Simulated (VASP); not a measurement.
RbSi4P3 at 2 levels of theory: results, times and hardware

The system is a crystal of composition RbSi4P3. A run at the PBE0 level (8 atoms, 3×3×1 k mesh) took 3.6 min in VASP, with 1 MPI rank on an Intel Xeon Platinum 8481C (Sapphire Rapids). Every run below took under five minutes.

Cell: 8 atoms, space group P4/mmm, edges of 4.150, 4.150 and 10.294 Å, angles of 90°, 22.16 Å³ per atom. Single points with forces and stress, computed with VASP 6.6.1. Settings: no spin polarisation.

Method  Basis                       k mesh  Gap (eV)  Pressure (GPa)  Largest force (eV/Å)  Wall time  Hardware                                                 Notes
PBE     PAW (P, Rb_sv, Si), 520 eV  8×8×4   none      −1.6            0.712                 4.3 min    1 MPI rank, Intel Xeon Platinum 8488C (Sapphire Rapids)
PBE0    PAW (P, Rb_sv, Si), 400 eV  3×3×1   none      −6.6            1.331                 3.6 min    1 MPI rank, Intel Xeon Platinum 8481C (Sapphire Rapids)  also fields on a grid

No cost ratio is given, since the runs differ in hardware and settings. The forces show that the atoms are well away from equilibrium. The time of PBE0 includes a first step with PBE, which took 15 s.

Each step of the PBE0 run was launched with:
    mpirun -np 1 vasp_std > vasp.out

Times are wall-clock times, each measured once on a host shared with other jobs, which makes it rough. The 3×3×1 mesh is coarse, and a denser one would cost more. Results belong to these settings; their convergence is not shown here.
